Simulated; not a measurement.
# How long does PBE0 take for CH8AlNOSn?

CH8AlNOSn (SMILES N[CH]([SnH3])[O][AlH2]) has 13 atoms, and is taken here as neutral and with spin multiplicity 1. A geometry optimisation at the PBE0-D4/def2-mTZVP level (144 basis functions) needed 7.9 min, on 2 threads of an Intel Xeon at 2.5 GHz (Skylake/Cascade Lake). Every run below took under ten minutes.

Neighbour distances at the start include: Sn–C 2.14 Å, Al–O 1.81 Å, C–O 1.44 Å, C–N 1.41 Å. Geometry optimisations, computed with an electronic-structure code. Settings: core potential.
- PBE (def2-SVP, 126 functions): 81 s on 2 threads of an Arm Neoverse V1; energy −629.04460 hartree, dipole 1.43 D
- PBE0-D4 (def2-mTZVP, 144 functions): 7.9 min on 2 threads of an Intel Xeon at 2.5 GHz (Skylake/Cascade Lake); energy −629.36642 hartree, dipole 1.37 D

No cost ratio is given, since the runs differ in hardware and settings.

The PBE0-D4/def2-mTZVP run was launched with `dft run input.yaml --threads 2 --pin off --max-ram 3072MiB --backend cpu --events-out ev --progress --plain --runs-dir out`.

Times are wall-clock times, each measured once on a shared host, where other jobs can slow it. The program was a development build of December 2026, and later builds may differ in speed. Unless noted, its times include a search for a lower state from other starts. The results hold for the settings shown, and need not be converged.
